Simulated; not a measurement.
# The cost of calculations on Cd2SO

The system is a crystal of composition Cd2SO. A run at the HSE06 level (4 atoms, 6×6×6 k mesh) took 5.3 min, on 2 threads of an Arm Neoverse V1. Every run below took under ten minutes.

Cell: 4 atoms, space group R3m, edges of 6.773 Å, angles of 33°, 20.46 Å³ per atom. Single points with forces and stress, computed with an electronic-structure code. Settings: a 6×6×6 k mesh; no spin polarisation.

| Method | Basis | Gap (eV) | Pressure (GPa) | Largest force (eV/Å) | Wall time | Hardware | Notes |
| --- | --- | --- | --- | --- | --- | --- | --- |
| PBE | PAW, 420 eV | none | 2.3 | 0.090 | 3.2 s | 4 threads, Arm Neoverse V1 | also fields on a grid |
| r²SCAN | PAW, 500 eV | none | 0.0 | 0.012 | 17 s | 2 threads, Arm Neoverse N1 |  |
| HSE06 | PAW, 420 eV | 0.42 | 0.2 | 0.084 | 5.3 min | 2 threads, Arm Neoverse V1 | also bands on a path |

No ratio to PBE is drawn for r²SCAN or HSE06, since the runs differ in hardware and settings. HSE06 gives a gap of 0.42 eV where PBE gives none.

Starting cell: 4 atoms, space group R3m, edges of 6.833 Å, angles of 33.1°, 21.14 Å³ per atom. Relaxation of cell and atoms, computed with an electronic-structure code. Settings: plane waves to 500 eV with PAW; an 8×8×8 k mesh; no spin polarisation. r²SCAN took 80 s on 2 threads of an Arm Neoverse V1. Result: relaxed volume 20.46 Å³/atom, no gap.

The HSE06 run was launched with `dft run input.yaml --threads 2 --pin off --max-ram 2211MiB --backend cpu --events-out ev --progress --plain --runs-dir out`.

Each time is the wall time of a single run on a shared host, where other jobs can slow it. The program was a development build of December 2026, and later builds may differ in speed. Gaps are read on the k mesh, which can miss the band edges. The results hold for the settings shown, and need not be converged.
